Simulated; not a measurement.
# LiMg6GaO8 at 2 levels of theory: results, times and hardware

The system is a crystal of composition LiMg6GaO8. A run at the r²SCAN level (16 atoms, 6×6×3 k mesh) took 47 s, on 1 thread of an Arm Neoverse V1. Every run below took under a minute.

Cell: 16 atoms, space group P4/mmm, edges of 4.246, 4.246 and 8.473 Å, angles of 90°, 9.55 Å³ per atom. Single points with forces, stress, populations and field gradients, computed with an electronic-structure code. Settings: a 6×6×3 k mesh; no spin polarisation. Each run used 1 thread of an Arm Neoverse V1.
- PBE (plane waves to 420 eV with PAW): 26 s; gap 2.45 eV, pressure −0.2 GPa, largest force 0.049 eV/Å
- r²SCAN (plane waves to 500 eV with PAW): 47 s; gap 3.07 eV, pressure −6.0 GPa, largest force 0.335 eV/Å

No ratio is drawn from the two times, since the runs differ in settings.

The r²SCAN run was launched with `dft run input.yaml --threads 1 --pin off --max-ram 2560MiB --backend cpu --events-out ev --progress --plain --runs-dir out`.

Each time is the wall time of a single run on a shared host, where other jobs can slow it. The times of the program are those of a development build of December 2026. Gaps are read on the k mesh, which can miss the band edges. The results hold for the settings shown, and need not be converged.
